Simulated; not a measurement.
# What PBE and CCSD(T) cost for CH6BFGe

CH6BFGe (SMILES B[CH](F)[GeH3]) has 10 atoms, and is taken here as neutral and with spin multiplicity 1. A run at the CCSD(T)/def2-TZVPP level (225 basis functions) took 1.9 min, on 4 threads of an Arm Neoverse V1. Every run below took under five minutes.

Neighbour distances include: Ge–C 2.06 Å, C–F 1.38 Å, B–C 1.51 Å, Ge–H 1.53 to 1.54 Å. Single points, run with an electronic-structure code. Each run used 4 threads of an Arm Neoverse V1.

| Method | Basis | Energy (hartree) | Correlation energy (hartree) | HOMO–LUMO gap (eV) | Dipole (D) | Wall time | Notes |
| --- | --- | --- | --- | --- | --- | --- | --- |
| PBE-D4 | def2-TZVPP (225 functions) | −2242.92339 | – | 4.72 | 1.60 | 2.1 s | also forces |
| r²SCAN-D4 | def2-TZVPP (225 functions) | −2243.34149 | – | 5.32 | 1.61 | 3.9 s | also forces |
| B3LYP-D4 | def2-TZVPP (225 functions) | −2243.50453 | – | 6.53 | 1.64 | 3.7 s | also forces |
| PBE0-D4 | def2-TZVPP (225 functions) | −2242.99284 | – | 6.96 | – | 2.5 s |  |
| ωB97X-V | def2-TZVPP (225 functions) | −2243.19471 | – | 11.38 | – | 7.0 s |  |
| B2PLYP | def2-TZVPP (225 functions) | −2242.94307 | – | – | – | 4.4 s | 12 frozen orbitals |
| MP2 | def2-QZVPP (440 functions) | −2242.01811 | −1.09568 | – | – | 18 s | 12 frozen orbitals |
| CCSD(T) | def2-TZVPP (225 functions) | −2241.72699 | −0.85411 | – | – | 1.9 min | 12 frozen orbitals |

With matching settings and hardware, r²SCAN-D4/def2-TZVPP took about 1.8 times as long as PBE-D4/def2-TZVPP, and B3LYP-D4/def2-TZVPP about 1.7 times. No ratio to PBE-D4/def2-TZVPP is drawn for the other higher levels, since the runs differ in settings.

The CCSD(T)/def2-TZVPP run was launched with `dft run in.yaml --threads 4 --pin off --events-out ev --progress --plain --max-ram 10444MiB`.

Each time is the wall time of a single run on a shared host, where other jobs can slow it. The program was a development build of December 2026, and later builds may differ in speed. Unless noted, its times include a search for a lower state from other starts. The results hold for the settings shown, and need not be converged.
